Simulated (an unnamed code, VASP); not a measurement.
# HfAs at 2 levels of theory: results, times and hardware

The system is a crystal of composition HfAs. A relaxation of cell and atoms at the r²SCAN level (2 atoms, 6×6×6 k mesh) needed 12 s in the unnamed code, on 1 thread of an Arm Neoverse V2.

Starting cell: 2 atoms, space group Fm-3m, edges of 3.609 Å, angles of 60°, 16.62 Å³ per atom. Relaxation of cell and atoms, computed with the unnamed code. Settings: plane waves to 500 eV with PAW; a 6×6×6 k mesh; no spin polarisation. r²SCAN took 12 s on 1 thread of an Arm Neoverse V2. Result: relaxed volume 19.68 Å³/atom, no gap.

Another cell: 2 atoms, space group Fm-3m, edges of 3.787 Å, angles of 60°, 19.21 Å³ per atom. Single point with fields on a grid, run with VASP 6.6.1. Settings: plane waves to 520 eV with PAW (As, Hf_pv); a 14×14×14 k mesh; no spin polarisation; PBEsol with 1 MPI rank on an AMD EPYC 7R13 (Zen 3). Result: no gap, pressure 0.0 GPa.

The r²SCAN run was launched with `dft run input.yaml --threads 1 --pin off --max-ram 2560MiB --backend cpu --events-out ev --progress --plain --runs-dir out`.

Each time is the wall time of a single run on a shared host, where other jobs can slow it. The times of the unnamed code are those of a development build of December 2026. Results belong to these settings; their convergence is not shown here.
